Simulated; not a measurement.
# K3Bi at 9 levels of theory: results, times and hardware

K3Bi has 4 atoms, and is taken here with a charge of +1 and with spin multiplicity 2. A run at the CCSD(T)/def2-SVP level (98 basis functions) finished in 15 s, on 4 threads of an Arm Neoverse V2, building on an earlier run. Every run below took under a minute.

Neighbour distances: K–Bi 3.34 to 3.35 Å. Single points, run with an electronic-structure code. Settings: unrestricted; no search from other starts; core potential; started from an earlier run. Each run used 4 threads of an Arm Neoverse V2.

| Method | Basis | Energy (hartree) | Correlation energy (hartree) | Wall time | Notes |
| --- | --- | --- | --- | --- | --- |
| PBE-D4 | def2-TZVP (149 functions) | −2013.71218 | – | 3.7 s | also forces |
| r²SCAN-D4 | def2-TZVP (149 functions) | −2014.33304 | – | 11 s |  |
| B3LYP-D4 | def2-TZVP (149 functions) | −2014.45894 | – | 4.8 s |  |
| PBE0-D4 | def2-TZVP (149 functions) | −2013.83491 | – | 5.5 s |  |
| ωB97M-V | def2-TZVP (149 functions) | −2014.19925 | – | 20 s |  |
| B2PLYP | def2-TZVP (149 functions) | −2013.66546 | – | 8.0 s | 19 frozen orbitals |
| MP2 | def2-TZVP (149 functions) | −2011.89205 | −0.89851 | 2.7 s | 19 frozen orbitals |
| RPA@PBE | def2-TZVP (149 functions) | −2012.22481 | −1.26115 | 6.0 s | 19 frozen orbitals |
| CCSD(T) | def2-SVP (98 functions) | −2011.03290 | −0.27029 | 15 s | 19 frozen orbitals |

No ratio to PBE-D4/def2-TZVP is drawn for the higher levels, since the runs differ in settings.

The CCSD(T)/def2-SVP run was launched with `dft run in.yaml --threads 4 --pin off --events-out ev --progress --plain --max-ram 3916MiB`.

Times are wall-clock times, each measured once on a host shared with other jobs, which makes it rough. The program was a development build of December 2026, and later builds may differ in speed. Results belong to these settings; their convergence is not shown here.
